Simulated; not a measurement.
# Timings for CGaOSi: HF and r²SCAN

CGaOSi (SMILES [Si-]1=[C]2[Ga][O+]12) has 4 atoms, and is taken here as neutral and with spin multiplicity 2. A run at the r²SCAN-D4/def2-SVP level (78 basis functions) took 3.0 s, on 1 thread of an Intel Xeon Platinum 8375C (Ice Lake).

Neighbour distances include: Ga–O 2.00 Å, Ga–C 2.13 Å, Si–O 1.74 Å, Si–C 1.82 Å. Single points, computed with an electronic-structure code. Settings: unrestricted. Each one ran with 1 thread of an Intel Xeon Platinum 8375C (Ice Lake).
- r²SCAN-D4 (def2-SVP, 78 functions; no search from other starts): 3.0 s; energy −2327.04061 hartree
- HF (STO-3G, 37 functions): 7.5 s; energy −2297.71578 hartree

No cost ratio is given, since the runs differ in settings. ⟨S²⟩ of the unrestricted determinant reaches 1.86, against 0.75 for a pure spin state.

The r²SCAN-D4/def2-SVP run was launched with `dft run input.yaml --threads 1 --pin off --max-ram 2610MiB --events-out events.jsonl --progress --plain --runs-dir runs`.

Times are wall-clock times, each measured once on a host shared with other jobs, which makes it rough. The program was a development build of December 2026, and later builds may differ in speed. Unless noted, its times include a search for a lower state from other starts. The results hold for the settings shown, and need not be converged.
